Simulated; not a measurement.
How long does r²SCAN take for C2H7HfNO2?

The system is C2H7HfNO2 in a periodic box. A relaxation of the atoms at the r²SCAN level (13 atoms, 1×1×1 k mesh) took 3.2 min, on 16 threads of an Intel Xeon 6975P-C (Granite Rapids).

Starting cell: 13 atoms, edges of 17.000 Å, angles of 90°. Relaxations of the atoms, computed with an electronic-structure code. Further output: fields on a grid. Settings: a 1×1×1 k mesh; no spin polarisation.

Method  Basis                         Gap (eV)  Wall time  Hardware
PBE     PAW (an earlier set), 420 eV  2.58      55 s       16 threads, Intel Xeon Platinum 8488C (Sapphire Rapids)
r²SCAN  PAW, 500 eV                   3.12      3.2 min    16 threads, Intel Xeon 6975P-C (Granite Rapids)

No cost ratio is given, since the runs differ in hardware and settings.

The r²SCAN run was launched with:
    dft run input.yaml --threads 16 --pin off --max-ram 24576MiB --backend cpu --events-out ev --progress --plain --runs-dir out

Times are wall-clock times, each measured once on a shared host, where other jobs can slow it. The program was a development build of December 2026, and later builds may differ in speed. Gaps lie between the cell's highest filled and lowest empty level on the k mesh. The results hold for the settings shown, and need not be converged.
